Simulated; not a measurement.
# AlGeH2BrF2: results and run times by method

AlGeH2BrF2 has 7 atoms, and is taken here as neutral and with spin multiplicity 1. A run at the r²SCAN-D4/def2-SVP level (120 basis functions) needed 2.6 s, on 2 threads of an Intel Xeon Platinum 8259CL (Cascade Lake). Every run below took under ten seconds.

Neighbour distances include: Ge–Br 2.52 Å, Al–Br 2.52 Å, Ge–F 1.79 Å, Al–F 1.70 Å. Single points, computed with an electronic-structure code. Each run used 2 threads of an Intel Xeon Platinum 8259CL (Cascade Lake).
- r²SCAN-D4 (def2-SVP, 120 functions; no search from other starts): 2.6 s; energy −5093.69988 hartree, HOMO–LUMO gap 3.83 eV
- HF (STO-3G, 57 functions): 0.65 s; energy −5032.75487 hartree

No ratio is drawn from the two times, since the runs differ in settings.

The r²SCAN-D4/def2-SVP run was launched with `dft run input.yaml --threads 2 --pin off --max-ram 4350MiB --events-out events.jsonl --progress --plain --runs-dir runs`.

Each time is the wall time of a single run on a shared host, where other jobs can slow it. The times of the program are those of a development build of December 2026. Unless noted, its times include a search for a lower state from other starts. Results belong to these settings; their convergence is not shown here.
